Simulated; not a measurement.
# How long does HSE06 take for Hf2MoCS2O2?

The system is an interface cell of composition Hf2MoCS2O2. A run at the HSE06 level (8 atoms, 6×6×1 k mesh) needed 72 s, on 2 threads of an Intel Xeon Platinum 8375C (Ice Lake). Every run below took under five minutes.

Cell: 8 atoms, edges of 3.173, 3.173 and 25.900 Å, angles of 90°, 90° and 120°. Single points with fields on a grid, computed with an electronic-structure code. Hardware for each run: 2 threads of an Intel Xeon Platinum 8375C (Ice Lake).
- PBEsol+SOC (plane waves to 420 eV with fully relativistic PAW; 12×12×1 mesh; noncollinear spin; also forces): 1.9 min; gap 0.70 eV, largest force 0.085 eV/Å
- HSE06 (plane waves to 420 eV with PAW; 6×6×1 mesh; no spin polarisation): 72 s; gap 1.53 eV

No ratio is drawn from the two times, since the runs differ in settings.

The HSE06 run was launched with `dft run input.yaml --threads 2 --pin off --max-ram 5120MiB --backend cpu --events-out ev --progress --plain --runs-dir out`.

Each time is the wall time of a single run on a host shared with other jobs, which makes it rough. The times of the program are those of a development build of December 2026. With spin, its times can include a search for a lower state. Gaps lie between the cell's highest filled and lowest empty level on the k mesh. The results hold for the settings shown, and need not be converged.
